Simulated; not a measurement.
# How long does r²SCAN take for CH2AlFO?

CH2AlFO has 6 atoms, and is taken here as neutral and with spin multiplicity 1. A run at the r²SCAN-D4/def2-SVP level (70 basis functions) took 1.8 s, on 2 threads of an Intel Xeon at 2.5 GHz (Skylake/Cascade Lake).

Neighbour distances: Al–C 1.86 Å, C–O 1.33 Å, F–H 0.94 Å, O–H 0.98 Å. No bond of normal length joins CHAlO and HF, which come within 2.75 Å. Single points, run with an electronic-structure code. Each run used 2 threads of an Intel Xeon at 2.5 GHz (Skylake/Cascade Lake).
- r²SCAN-D4 (def2-SVP, 70 functions; no search from other starts): 1.8 s; energy −456.25329 hartree
- HF (STO-3G, 26 functions): 0.43 s; energy −449.18586 hartree

No ratio is drawn from the two times, since the runs differ in settings.

The r²SCAN-D4/def2-SVP run was launched with `dft run input.yaml --threads 2 --pin off --max-ram 4350MiB --events-out events.jsonl --progress --plain --runs-dir runs`.

Each time is the wall time of a single run on a host shared with other jobs, which makes it rough. The program was a development build of December 2026, and later builds may differ in speed. Unless noted, its times include a search for a lower state from other starts. Results belong to these settings; their convergence is not shown here.
